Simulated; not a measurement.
# C3H4F3N at 2 levels of theory: results, times and hardware

C3H4F3N (SMILES FC(F)(F)C1CN1) has 11 atoms, and is taken here as neutral and with spin multiplicity 1. A run at the r²SCAN-D4/def2-SVP level (118 basis functions) needed 2.3 s, on 2 threads of an Intel Xeon Platinum 8259CL (Cascade Lake).

Neighbour distances include: C–F 1.34 Å, C–N 1.44 Å, C–C 1.48 to 1.51 Å, N–H 1.02 Å. Single points, computed with an electronic-structure code. Each run used 2 threads of an Intel Xeon Platinum 8259CL (Cascade Lake).

| Method | Basis | Energy (hartree) | Wall time | Notes |
| --- | --- | --- | --- | --- |
| r²SCAN-D4 | def2-SVP (118 functions) | −470.39699 | 2.3 s | no search from other starts |
| HF | STO-3G (39 functions) | −462.35564 | 0.36 s |  |

No ratio is drawn from the two times, since the runs differ in settings.

The r²SCAN-D4/def2-SVP run was launched with `dft run input.yaml --threads 2 --pin off --max-ram 4350MiB --events-out events.jsonl --progress --plain --runs-dir runs`.

Each time is the wall time of a single run on a shared host, where other jobs can slow it. The program was a development build of December 2026, and later builds may differ in speed. Unless noted, its times include a search for a lower state from other starts. The results hold for the settings shown, and need not be converged.
